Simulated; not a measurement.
# C127N: results and run times by method

The system is a supercell of composition C127N with a charge of −1 per cell. A run at the HSE06 level (128 atoms, 1×1×1 shifted k mesh) needed 15 s, on one NVIDIA GB200 GPU and 8 threads of an Arm Neoverse V2. Every run below took under a minute.

Cell: 128 atoms, edges of 10.052 Å, angles of 60°, 5.61 Å³ per atom. Single points with forces, populations and analysis of states, computed with an electronic-structure code. Settings: a 1×1×1 shifted k mesh; no spin polarisation; symmetry off.

| Method | Basis | Gap (eV) | Largest force (eV/Å) | Wall time | Hardware |
| --- | --- | --- | --- | --- | --- |
| LDA | PAW, 420 eV | 1.24 | 0.217 | 4.5 s | 1 × NVIDIA H100 + 4 threads, AMD EPYC 7R13 (Zen 3) |
| PBE | PAW, 420 eV | 1.27 | 0.060 | 5.7 s | 1 × NVIDIA H100 + 4 threads, AMD EPYC 7R13 (Zen 3) |
| r²SCAN | PAW, 500 eV | 1.43 | 0.239 | 8.1 s | 1 × NVIDIA H100 + 4 threads, AMD EPYC 7R13 (Zen 3) |
| HSE06 | PAW, 420 eV | 2.16 | 0.719 | 15 s | 1 × NVIDIA GB200 + 8 threads, Arm Neoverse V2 |
| PBE0 | PAW, 420 eV | 2.91 | 0.779 | 31 s | 1 × NVIDIA H100 + 4 threads, AMD EPYC 7R13 (Zen 3) |

No ratio to PBE is drawn for r²SCAN, HSE06 or PBE0, because of different hardware or settings or a GPU on a shared host. From PBE to HSE06 the gap goes from 1.27 to 2.16 eV.

The HSE06 run was launched with `dft run in.yaml --threads 8 --pin off --max-ram 118750MiB --runs-dir r --events-out ev --progress --plain --backend cuda --devices 0, --max-vram 170GiB`.

Times are wall-clock times, each measured once on a shared host, where other jobs can slow it. Other jobs may have used the GPU too. The times of the program are those of a development build of December 2026. Gaps lie between the cell's highest filled and lowest empty level on the k mesh. The 1×1×1 mesh is coarse, and a denser one would cost more. The results hold for the settings shown, and need not be converged.
